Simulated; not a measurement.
How long does r²SCAN take for BSnSiH7?

BSnSiH7 (SMILES [BH3-][SiH+][SnH3]) has 10 atoms, and is taken here as neutral and with spin multiplicity 1. A run at the r²SCAN-D4/def2-SVP level (93 basis functions) needed 0.77 s, on 2 threads of an Intel Xeon 6975P-C (Granite Rapids). Every run below took under ten seconds.

Neighbour distances include: Sn–Si 2.57 Å, B–Si 1.95 Å, Sn–H 1.68 to 1.70 Å, Si–H 1.48 Å. Single points, computed with an electronic-structure code. Each run used 2 threads of an Intel Xeon 6975P-C (Granite Rapids).

Method     Basis                    Energy (hartree)  HOMO–LUMO gap (eV)  Wall time  Notes
r²SCAN-D4  def2-SVP (93 functions)  −532.66060        2.68                0.77 s     no search from other starts; core potential
HF         STO-3G (48 functions)    −6277.28761       –                   0.26 s

No cost ratio is given, since the runs differ in settings.

The r²SCAN-D4/def2-SVP run was launched with:
    dft run input.yaml --threads 2 --pin off --max-ram 4350MiB --events-out events.jsonl --progress --plain --runs-dir runs

Times are wall-clock times, each measured once on a shared host, where other jobs can slow it. The program was a development build of December 2026, and later builds may differ in speed. Unless noted, its times include a search for a lower state from other starts. The results hold for the settings shown, and need not be converged.
